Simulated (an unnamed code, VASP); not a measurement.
# Timings for HfCl6: r²SCAN

The system is a crystal of composition HfCl6. A run at the r²SCAN level (7 atoms, 6×6×6 k mesh) needed 17 s in the unnamed code, on 1 thread of an AMD EPYC 9R45 (Zen 5).

Starting cell: 7 atoms, space group R-3, edges of 6.848 Å, angles of 63°, 34.60 Å³ per atom. Relaxation of cell and atoms, run with VASP 6.6.1. Settings: plane waves to 500 eV with PAW (Cl, Hf_pv); a 6×6×6 k mesh; no spin polarisation; PBE. Result: relaxed volume 34.69 Å³/atom, no gap.

Another cell: 7 atoms, space group R-3, edges of 6.870 Å, angles of 64.6°, 36.09 Å³ per atom. Single point with forces and stress, run with the unnamed code. Settings: plane waves to 500 eV with PAW; a 6×6×6 k mesh; no spin polarisation. r²SCAN took 17 s on 1 thread of an AMD EPYC 9R45 (Zen 5). Result: no gap, pressure −0.8 GPa, largest force 0.111 eV/Å.

The r²SCAN run was launched with `dft run input.yaml --threads 1 --pin off --max-ram 2560MiB --backend cpu --events-out ev --progress --plain --runs-dir out`.

Times are wall-clock times, each measured once on a shared host, where other jobs can slow it. The times of the unnamed code are those of a development build of December 2026. The results hold for the settings shown, and need not be converged.
